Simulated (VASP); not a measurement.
# Timings for InGaSe: PBE and r²SCAN

The system is a crystal of composition InGaSe. A run at the r²SCAN level (6 atoms, 8×8×4 k mesh) took 14 min in VASP, with 1 MPI rank on an AMD EPYC (Zen 5).

Cell: 6 atoms, space group P4/nmm, edges of 4.203, 4.203 and 8.587 Å, angles of 90°, 25.28 Å³ per atom. Single points with forces and stress, computed with VASP 6.6.1. Settings: an 8×8×4 k mesh; no spin polarisation. Each run used 1 MPI rank on an AMD EPYC (Zen 5).
- PBE (plane waves to 500 eV with PAW (Ga_d, In_d, Se)): 2.7 min; no gap, pressure 0.0 GPa, largest force 0.010 eV/Å
- r²SCAN (plane waves to 550 eV with PAW (Ga_d, In_d, Se); also fields on a grid): 14 min; no gap, pressure −1.8 GPa, largest force 0.040 eV/Å

No ratio is drawn from the two times, since the runs differ in settings. The time of r²SCAN includes a first step with PBE, which took 3.3 min.

Each step of the r²SCAN run was launched with `mpirun -np 1 vasp_std > vasp.out`.

Times are wall-clock times, each measured once on a shared host, where other jobs can slow it. The results hold for the settings shown, and need not be converged.
